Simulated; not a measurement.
# What MP2 and CCSD(T) cost for AlGeNH5F

AlGeNH5F (SMILES [NH2+]1[AlH2-][F+][GeH-]1) has 9 atoms, and is taken here as neutral and with spin multiplicity 1. A run at the CCSD(T)/def2-SVP level (103 basis functions) needed 8.7 s, on 2 threads of an Arm Neoverse V1. Every run below took under ten seconds.

Neighbour distances include: Ge–F 2.09 Å, Ge–N 2.10 Å, Al–F 1.83 Å, Al–N 1.99 Å. Single points, computed with an electronic-structure code. Each one ran with 2 threads of an Arm Neoverse V1.
- MP2 (def2-TZVPP, 222 functions; 16 frozen orbitals): 5.4 s; energy −2475.06423 hartree, correlation energy −0.80339 hartree
- CCSD(T) (def2-SVP, 103 functions; 16 frozen orbitals): 8.7 s; energy −2474.42437 hartree, correlation energy −0.70264 hartree

No cost ratio is given, since the runs differ in settings.

The CCSD(T)/def2-SVP run was launched with `dft run input.yaml --threads 2 --pin off --max-ram 4350MiB --events-out events.jsonl --progress --plain --runs-dir runs`.

Times are wall-clock times, each measured once on a shared host, where other jobs can slow it. The program was a development build of December 2026, and later builds may differ in speed. Unless noted, its times include a search for a lower state from other starts. The results hold for the settings shown, and need not be converged.
